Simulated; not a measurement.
How long does CCSD(T) take for C6H8O2?

C6H8O2 (SMILES OCC1=CCC=C1O) has 16 atoms, and is taken here as neutral and with spin multiplicity 1. A run at the CCSD(T)/def2-SVP level (152 basis functions) finished in 98 s, on 2 threads of an Arm Neoverse V2. Every run below took under five minutes.

Neighbour distances: C–O 1.35 to 1.43 Å, C–C 1.35 to 1.51 Å, O–H 0.97 to 0.98 Å, C–H 1.09 to 1.11 Å. Single points, run with an electronic-structure code. Each run used 2 threads of an Arm Neoverse V2.

Method   Basis                       Energy (hartree)  Correlation energy (hartree)  Wall time  Notes
MP2      def2-TZVPP (360 functions)  −383.14369        −1.44830                      23 s       8 frozen orbitals
CCSD(T)  def2-SVP (152 functions)    −382.52753        −1.26929                      98 s       8 frozen orbitals

No ratio is drawn from the two times, since the runs differ in settings.

Another geometry was used too. Neighbour distances: C–O 1.35 to 1.42 Å, C–C 1.34 to 1.50 Å, O–H 0.96 to 0.97 Å, C–H 1.07 to 1.10 Å. Single point, computed with an electronic-structure code. Settings: def2-SVP (152 functions); no search from other starts. r²SCAN-D4 took 4.2 s on 2 threads of an Arm Neoverse V2. Result: energy −383.36398 hartree, HOMO–LUMO gap 3.79 eV.

The CCSD(T)/def2-SVP run was launched with:
    dft run input.yaml --threads 2 --pin off --max-ram 5220MiB --events-out events.jsonl --progress --plain --runs-dir runs

Each time is the wall time of a single run on a host shared with other jobs, which makes it rough. The program was a development build of December 2026, and later builds may differ in speed. Unless noted, its times include a search for a lower state from other starts. The results hold for the settings shown, and need not be converged.
